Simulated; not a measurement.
CH6BClOSi at 12 levels of theory: results, times and hardware

CH6BClOSi has 11 atoms, and is taken here as neutral and with spin multiplicity 1. A run at the CCSD(T)/def2-TZVPP level (261 basis functions) finished in 51 s, on 8 threads of an Intel Xeon Platinum 8488C (Sapphire Rapids). Every run below took under a minute.

Neighbour distances include: B–Cl 1.78 Å, B–Si 2.02 Å, C–O 1.42 Å, B–O 1.34 Å. The geometry need not be a minimum. Single points, run with an electronic-structure code. Each one ran with 8 threads of an Intel Xeon Platinum 8488C (Sapphire Rapids).

Method     Basis                       Energy (hartree)  Correlation energy (hartree)  HOMO–LUMO gap (eV)  Wall time  Notes
LDA        def2-TZVPP (261 functions)  −887.76247        –                             –                   0.80 s
PBE-D4     def2-TZVPP (261 functions)  −891.11621        –                             –                   1.1 s
B97M-V     def2-TZVPP (261 functions)  −891.42682        –                             –                   3.8 s
r²SCAN-D4  def2-TZVPP (261 functions)  −891.49467        –                             –                   2.2 s
HF         STO-3G (39 functions)       −879.40153        –                             –                   0.10 s
B3LYP-D4   def2-TZVPP (261 functions)  −891.69106        –                             –                   1.8 s
PBE0-D4    def2-TZVPP (261 functions)  −891.19573        –                             7.17                1.8 s
ωB97M-V    def2-TZVPP (261 functions)  −891.52124        –                             –                   3.2 s
PBE-QIDH   def2-TZVPP (261 functions)  −891.00065        –                             –                   2.8 s      13 frozen orbitals
MP2        def2-QZVPP (491 functions)  −890.41048        −0.88787                      –                   12 s       13 frozen orbitals
RPA@PBE    def2-TZVPP (261 functions)  −890.82826        −1.39780                      –                   2.3 s      13 frozen orbitals
CCSD(T)    def2-TZVPP (261 functions)  −890.40900        −0.91461                      –                   51 s       13 frozen orbitals

On like hardware and at like settings, PBE-QIDH/def2-TZVPP took about 2.6 times as long as PBE-D4/def2-TZVPP, RPA@PBE/def2-TZVPP about 2.2 times and CCSD(T)/def2-TZVPP about 49 times. No ratio to PBE-D4/def2-TZVPP is drawn for MP2/def2-QZVPP, since the runs differ in settings.

The CCSD(T)/def2-TZVPP run was launched with:
    dft run in.yaml --threads 8 --pin off --events-out ev --progress --plain --max-ram 19148MiB

Each time is the wall time of a single run on a shared host, where other jobs can slow it. The program was a development build of December 2026, and later builds may differ in speed. Unless noted, its times include a search for a lower state from other starts. Results belong to these settings; their convergence is not shown here.
